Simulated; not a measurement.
# GeNO2F at 4 levels of theory: results, times and hardware

GeNO2F (SMILES [F][Ge]1=[O+][N-][O]1) has 5 atoms, and is taken here as neutral and with spin multiplicity 1. A run at the CCSD(T)/def2-SVP level (88 basis functions) took 4.2 s, on 2 threads of an Intel Xeon 6975P-C (Granite Rapids). Every run below took under ten seconds.

Neighbour distances: Ge–F 1.76 Å, Ge–O 2.16 Å, N–O 1.26 Å. Single points, run with an electronic-structure code. Each one ran with 2 threads of an Intel Xeon 6975P-C (Granite Rapids).

| Method | Basis | Energy (hartree) | Correlation energy (hartree) | HOMO–LUMO gap (eV) | Dipole (D) | Wall time | Notes |
| --- | --- | --- | --- | --- | --- | --- | --- |
| PBE0 | def2-TZVPD (211 functions) | −2381.58336 | – | 5.46 | 2.63 | 4.8 s | also forces |
| MP2 | def2-TZVPP (172 functions) | −2380.20846 | −1.14688 | – | – | 2.2 s | 13 frozen orbitals |
| CCSD(T) | def2-SVP (88 functions) | −2379.36964 | −0.96200 | – | – | 4.2 s | 13 frozen orbitals |

No ratio to PBE0/def2-TZVPD is drawn for MP2/def2-TZVPP or CCSD(T)/def2-SVP, since the runs differ in settings.

Another geometry was used too. Neighbour distances: Ge–F 1.79 Å, Ge–O 2.18 to 2.19 Å, N–O 1.25 Å. Single point, computed with an electronic-structure code. Settings: def2-SVP (88 functions); no search from other starts. r²SCAN-D4 took 0.82 s on 2 threads of an Intel Xeon 6975P-C (Granite Rapids). Result: energy −2381.37179 hartree, HOMO–LUMO gap 3.41 eV.

The CCSD(T)/def2-SVP run was launched with `dft run input.yaml --threads 2 --pin off --max-ram 4350MiB --events-out events.jsonl --progress --plain --runs-dir runs`.

Each time is the wall time of a single run on a host shared with other jobs, which makes it rough. The times of the program are those of a development build of December 2026. Unless noted, its times include a search for a lower state from other starts. The results hold for the settings shown, and need not be converged.
